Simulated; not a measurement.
# What r²SCAN and PBE0 cost for CHClO

CHClO (SMILES O=CCl) has 4 atoms, and is taken here as neutral and with spin multiplicity 3, which need not be its ground state. A run at the PBE0/def2-TZVPD level (132 basis functions) needed 5.7 s, on 1 thread of an Arm Neoverse V2. Every run below took under ten seconds.

Neighbour distances: C–Cl 1.80 Å, C–O 1.19 Å, C–H 1.10 Å. Single point, run with an electronic-structure code. Settings: def2-TZVPD (132 functions); unrestricted. PBE0 took 5.7 s on 1 thread of an Arm Neoverse V2. Result: energy −573.75030 hartree.

Another geometry was used too. Neighbour distances: C–Cl 1.74 Å, C–O 1.18 Å, C–H 1.10 Å. Single point, computed with an electronic-structure code. Settings: def2-SVP (51 functions); unrestricted; no search from other starts. r²SCAN-D4 took 2.0 s on 1 thread of an Arm Neoverse V2. Result: energy −573.64087 hartree.

The PBE0/def2-TZVPD run was launched with `dft run input.yaml --threads 1 --pin off --max-ram 2610MiB --events-out events.jsonl --progress --plain --runs-dir runs`.

Times are wall-clock times, each measured once on a host shared with other jobs, which makes it rough. The times of the program are those of a development build of December 2026. Unless noted, its times include a search for a lower state from other starts. The results hold for the settings shown, and need not be converged.
